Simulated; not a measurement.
# What PBE and CCSD(T) cost for C4H12S2Zn2

C4H12S2Zn2 has 20 atoms, and is taken here as neutral and with spin multiplicity 1. A run at the CCSD(T)/def2-TZVPP level (504 basis functions) took 2.1 min, on one NVIDIA H100 GPU and 4 threads of an AMD EPYC 7R13 (Zen 3). Every run below took under five minutes.

Neighbour distances include: Zn–S 2.16 to 2.18 Å, Zn–C 1.97 Å, C–C 1.53 Å, S–H 1.34 to 1.35 Å. No bond of normal length joins C4H10Zn and ZnH2S2, which come within 2.59 Å. The geometry need not be a minimum. Single points, computed with an electronic-structure code.

| Method | Basis | Energy (hartree) | Correlation energy (hartree) | HOMO–LUMO gap (eV) | Wall time | Hardware | Notes |
| --- | --- | --- | --- | --- | --- | --- | --- |
| LDA | def2-TZVPP (504 functions) | −4504.91973 | – | – | 4.7 s | 1 × NVIDIA H100 + 4 threads, AMD EPYC 7R13 (Zen 3) |  |
| PBE-D4 | def2-TZVPP (504 functions) | −4513.87918 | – | – | 4.4 s | 1 × NVIDIA H100 + 4 threads, AMD EPYC 7R13 (Zen 3) |  |
| B97M-V | def2-TZVPP (504 functions) | −4514.06093 | – | – | 4.5 s | 1 × NVIDIA H100 + 4 threads, AMD EPYC 7R13 (Zen 3) |  |
| r²SCAN-D4 | def2-TZVPP (504 functions) | −4514.79458 | – | – | 4.8 s | 1 × NVIDIA H100 + 4 threads, AMD EPYC 7R13 (Zen 3) |  |
| HF | STO-3G (86 functions) | −4457.40808 | – | – | 20 s | 4 threads, AMD EPYC 7R13 (Zen 3) |  |
| B3LYP-D4 | def2-TZVPP (504 functions) | −4515.14620 | – | – | 5.5 s | 1 × NVIDIA H100 + 4 threads, AMD EPYC 7R13 (Zen 3) |  |
| PBE0-D4 | def2-TZVPP (504 functions) | −4514.00974 | – | 5.32 | 3.2 s | 1 × NVIDIA H100 + 4 threads, AMD EPYC 7R13 (Zen 3) |  |
| ωB97M-V | def2-TZVPP (504 functions) | −4514.62991 | – | – | 9.5 s | 1 × NVIDIA H100 + 4 threads, AMD EPYC 7R13 (Zen 3) |  |
| B2PLYP | def2-TZVPP (504 functions) | −4513.99229 | – | – | 7.5 s | 1 × NVIDIA H100 + 4 threads, AMD EPYC 7R13 (Zen 3) | 32 frozen orbitals |
| MP2 | def2-QZVPP (928 functions) | −4511.62041 | −2.26034 | – | 20 s | 1 × NVIDIA H100 + 4 threads, AMD EPYC 7R13 (Zen 3) | 32 frozen orbitals |
| RPA@PBE | def2-TZVPP (504 functions) | −4512.23098 | −3.12816 | – | 9.5 s | 1 × NVIDIA H100 + 4 threads, AMD EPYC 7R13 (Zen 3) | 32 frozen orbitals |
| CCSD(T) | def2-TZVPP (504 functions) | −4511.42171 | −2.17477 | – | 2.1 min | 1 × NVIDIA H100 + 4 threads, AMD EPYC 7R13 (Zen 3) | 32 frozen orbitals |

No ratio to PBE-D4/def2-TZVPP is drawn for the higher levels, because of different settings or a GPU on a shared host.

The CCSD(T)/def2-TZVPP run was launched with `dft run in.yaml --threads 4 --pin off --events-out ev --progress --plain --max-ram 66560MiB --backend cuda --devices 0, --max-vram 37GiB`.

Each time is the wall time of a single run on a host shared with other jobs, which makes it rough. Other jobs may have used the GPU too. The program was a development build of December 2026, and later builds may differ in speed. Unless noted, its times include a search for a lower state from other starts. Results belong to these settings; their convergence is not shown here.
